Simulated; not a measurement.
# The cost of calculations on GeSiHO

GeSiHO has 4 atoms, and is taken here as neutral and with spin multiplicity 2. A run at the CCSDT(Q)/cc-pVDZ level (64 basis functions) needed 3.7 min, on 1 thread of an Arm Neoverse V1. Every run below took under five minutes.

Neighbour distances: Ge–Si 2.36 Å, Ge–O 1.66 Å, Ge–H 1.55 Å. Single points, computed with an electronic-structure code. Each one ran with 1 thread of an Arm Neoverse V1.

| Method | Basis | Energy (hartree) | Correlation energy (hartree) | Wall time | Notes |
| --- | --- | --- | --- | --- | --- |
| BLYP | cc-pVDZ (64 functions) | −2442.23502 | – | 23 s | unrestricted |
| PBE | cc-pVDZ (64 functions) | −2441.64355 | – | 21 s | unrestricted |
| B97M-V | cc-pVDZ (64 functions) | −2441.68923 | – | 82 s | unrestricted |
| r²SCAN | cc-pVDZ (64 functions) | −2442.10006 | – | 49 s | unrestricted |
| HF | cc-pVDZ (64 functions) | −2439.60338 | – | 19 s | unrestricted |
| B3LYP | cc-pVDZ (64 functions) | −2442.23856 | – | 7.0 s | unrestricted |
| PBE0 | cc-pVDZ (64 functions) | −2441.70901 | – | 9.0 s | unrestricted |
| ωB97M-V | cc-pVDZ (64 functions) | −2442.01634 | – | 29 s | unrestricted |
| B2PLYP | cc-pVDZ (64 functions) | −2441.57153 | – | 17 s | 20 frozen orbitals; unrestricted |
| MP2 | def2-SVP (69 functions) | −2439.51097 | −0.30074 | 31 s | 20 frozen orbitals; unrestricted; density fitting; also forces |
| RPA@PBE | cc-pVDZ (64 functions) | −2440.12644 | −0.58845 | 21 s | 20 frozen orbitals; unrestricted |
| SC-NEVPT2(9,7) | STO-3G (33 functions) | −2411.77292 | – | 7.0 s | restricted open-shell |
| CCSD(T) | cc-pVDZ (64 functions) | −2439.98022 | −0.39040 | 70 s | 20 frozen orbitals; restricted open-shell |
| CCSDT(Q) | cc-pVDZ (64 functions) | −2439.98331 | −0.39347 | 3.7 min | 20 frozen orbitals; restricted open-shell |

No ratio to PBE/cc-pVDZ is drawn for the higher levels, because of different settings or searches for a lower state. ⟨S²⟩ of the unrestricted determinant reaches 1.34, against 0.75 for a pure spin state. CCSDT(Q)/cc-pVDZ lies 3.09 millihartree below CCSD(T)/cc-pVDZ.

The CCSDT(Q)/cc-pVDZ run was launched with `dft run in.yaml --threads 1 --pin off --events-out ev --progress --plain --max-ram 2393MiB`.

Each time is the wall time of a single run on a host shared with other jobs, which makes it rough. The times of the program are those of a development build of December 2026. Unless noted, its times include a search for a lower state from other starts. Results belong to these settings; their convergence is not shown here.
